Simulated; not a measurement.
# The cost of calculations on C5H3FN2

C5H3FN2 (SMILES C#Cc1nc[nH]c1F) has 11 atoms, and is taken here as neutral and with spin multiplicity 1. A run at the CCSD(T)/def2-SVP level (127 basis functions) took 54 s, on 2 threads of an Intel Xeon at 2.5 GHz (Skylake/Cascade Lake).

Neighbour distances include: C–F 1.31 Å, C–N 1.30 to 1.38 Å, C–C 1.21 to 1.42 Å, N–H 1.01 Å. Single points, computed with an electronic-structure code. Each run used 2 threads of an Intel Xeon at 2.5 GHz (Skylake/Cascade Lake).

| Method | Basis | Energy (hartree) | Correlation energy (hartree) | Wall time | Notes |
| --- | --- | --- | --- | --- | --- |
| MP2 | def2-TZVPP (290 functions) | −400.89309 | −1.40481 | 30 s | 8 frozen orbitals |
| CCSD(T) | def2-SVP (127 functions) | −400.23285 | −1.20706 | 54 s | 8 frozen orbitals |

No ratio is drawn from the two times, since the runs differ in settings.

Another geometry was used too. Neighbour distances include: C–F 1.33 Å, C–N 1.30 to 1.37 Å, C–C 1.20 to 1.41 Å, N–H 1.01 Å. Single point, run with an electronic-structure code. Settings: def2-SVP (127 functions); no search from other starts. r²SCAN-D4 took 4.5 s on 2 threads of an Intel Xeon at 2.5 GHz (Skylake/Cascade Lake). Result: energy −401.08317 hartree, HOMO–LUMO gap 4.96 eV.

The CCSD(T)/def2-SVP run was launched with `dft run input.yaml --threads 2 --pin off --max-ram 5220MiB --events-out events.jsonl --progress --plain --runs-dir runs`.

Each time is the wall time of a single run on a shared host, where other jobs can slow it. The times of the program are those of a development build of December 2026. Unless noted, its times include a search for a lower state from other starts. The results hold for the settings shown, and need not be converged.
